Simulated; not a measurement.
# What PBE and HSE06 cost for Ge18

The system is a slab of composition Ge18. A run at the HSE06 level (18 atoms, 6×4×1 k mesh) took 19 min, on 4 threads of an Intel Xeon 6975P-C (Granite Rapids).

Cell: 18 atoms, edges of 4.074, 5.762 and 30.296 Å, angles of 90°. Single points with fields on a grid, run with an electronic-structure code. Settings: plane waves to 420 eV with PAW (an earlier set); no spin polarisation. Each run used 4 threads of an Intel Xeon 6975P-C (Granite Rapids).

| Method | k mesh | Gap (eV) | Largest force (eV/Å) | Wall time | Notes |
| --- | --- | --- | --- | --- | --- |
| PBE | 10×8×1 | none | 0.040 | 75 s | also forces |
| HSE06 | 6×4×1 | none | – | 19 min |  |

No cost ratio is given, since the runs differ in settings.

Another structure of this composition, at the start: 18 atoms, edges of 3.998, 5.654 and 29.991 Å, angles of 90°. Relaxation of the atoms, computed with an electronic-structure code. Further output: fields on a grid. Settings: plane waves to 500 eV with PAW (an earlier set); an 8×6×1 k mesh; no spin polarisation. r²SCAN+rVV10 took 5.1 min on 4 threads of an Intel Xeon 6975P-C (Granite Rapids). Result: no gap.

The HSE06 run was launched with `dft run input.yaml --threads 4 --pin off --max-ram 10240MiB --backend cpu --events-out ev --progress --plain --runs-dir out`.

Times are wall-clock times, each measured once on a host shared with other jobs, which makes it rough. The times of the program are those of a development build of December 2026. Results belong to these settings; their convergence is not shown here.
